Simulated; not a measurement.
# GaAlPH: results and run times by method

GaAlPH has 4 atoms, and is taken here as neutral and with spin multiplicity 5, which need not be its ground state. A run at the CCSDT(Q)/cc-pVDZ level (68 basis functions) needed 3.2 min, on 1 thread of an Arm Neoverse N1. Every run below took under five minutes.

Neighbour distances: Ga–Al 2.64 Å, Al–P 2.18 Å, Al–H 1.72 Å. Single points, run with an electronic-structure code. Hardware for each run: 1 thread of an Arm Neoverse N1.

| Method | Basis | Energy (hartree) | Correlation energy (hartree) | Wall time | Notes |
| --- | --- | --- | --- | --- | --- |
| LDA | cc-pVDZ (68 functions) | −2503.72287 | – | 5.0 s | unrestricted |
| PBE | cc-pVDZ (68 functions) | −2508.49900 | – | 7.5 s | unrestricted |
| r²SCAN | cc-pVDZ (68 functions) | −2509.01786 | – | 19 s | unrestricted |
| HF | cc-pVDZ (68 functions) | −2506.37803 | – | 6.5 s | unrestricted |
| B3LYP | cc-pVDZ (68 functions) | −2509.16791 | – | 8.5 s | unrestricted |
| PBE0 | cc-pVDZ (68 functions) | −2508.58922 | – | 9.0 s | unrestricted |
| ωB97M-V | cc-pVDZ (68 functions) | −2508.92957 | – | 43 s | unrestricted |
| B2PLYP | cc-pVDZ (68 functions) | −2508.40765 | – | 8.5 s | 24 frozen orbitals; unrestricted |
| RPA@PBE | cc-pVDZ (68 functions) | −2506.70221 | −0.36446 | 13 s | 24 frozen orbitals; unrestricted |
| FIC-NEVPT4(SD)(6,6) | STO-3G (37 functions) | −2493.16926 | – | 16 s | frozen core; restricted open-shell; density fitting; scalar-relativistic |
| CCSD(T) | cc-pVDZ (68 functions) | −2506.59734 | −0.21931 | 15 s | 24 frozen orbitals; unrestricted |
| CCSDT(Q) | cc-pVDZ (68 functions) | −2506.60013 | −0.22209 | 3.2 min | 24 frozen orbitals; unrestricted |

No ratio to PBE/cc-pVDZ is drawn for the higher levels, because of different settings or searches for a lower state. CCSDT(Q)/cc-pVDZ lies 2.79 millihartree below CCSD(T)/cc-pVDZ.

The CCSDT(Q)/cc-pVDZ run was launched with `dft run in.yaml --threads 1 --pin off --events-out ev --progress --plain --max-ram 2393MiB`.

Each time is the wall time of a single run on a shared host, where other jobs can slow it. The program was a development build of December 2026, and later builds may differ in speed. Unless noted, its times include a search for a lower state from other starts. Results belong to these settings; their convergence is not shown here.
